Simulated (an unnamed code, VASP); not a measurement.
# How long does r²SCAN take for MgPb2S3?

The system is a crystal of composition MgPb2S3. A relaxation of cell and atoms at the r²SCAN+rVV10 level (6 atoms, 6×6×6 k mesh) took 58 min in VASP, with 1 MPI rank on an Intel Xeon.

Starting cell: 6 atoms, space group P6/mmm, edges of 7.328, 7.328 and 3.616 Å, angles of 90°, 90° and 120°, 28.03 Å³ per atom. Relaxation of cell and atoms, computed with VASP 6.6.1. Settings: plane waves to 660 eV with PAW (Mg, Pb_d, S); a 6×6×6 k mesh; no spin polarisation. r²SCAN+rVV10 took 58 min with 1 MPI rank on an Intel Xeon. Result: relaxed volume 28.73 Å³/atom, no gap.

The time of r²SCAN+rVV10 includes a first relaxation with PBE, which took 9.9 min.

Starting cell: 6 atoms, space group P6/mmm, edges of 7.159, 7.159 and 3.951 Å, angles of 90°, 90° and 120°, 29.22 Å³ per atom. Relaxation of cell and atoms, computed with the unnamed code. Settings: plane waves to 420 eV with PAW; a 6×6×6 k mesh; no spin polarisation; PBEsol. Result: relaxed volume 28.03 Å³/atom, no gap.

Each step of the r²SCAN+rVV10 run was launched with `mpirun -np 1 vasp_std > vasp.out`.

Times are wall-clock times, each measured once on a shared host, where other jobs can slow it. The unnamed code was a development build of December 2026. Results belong to these settings; their convergence is not shown here.
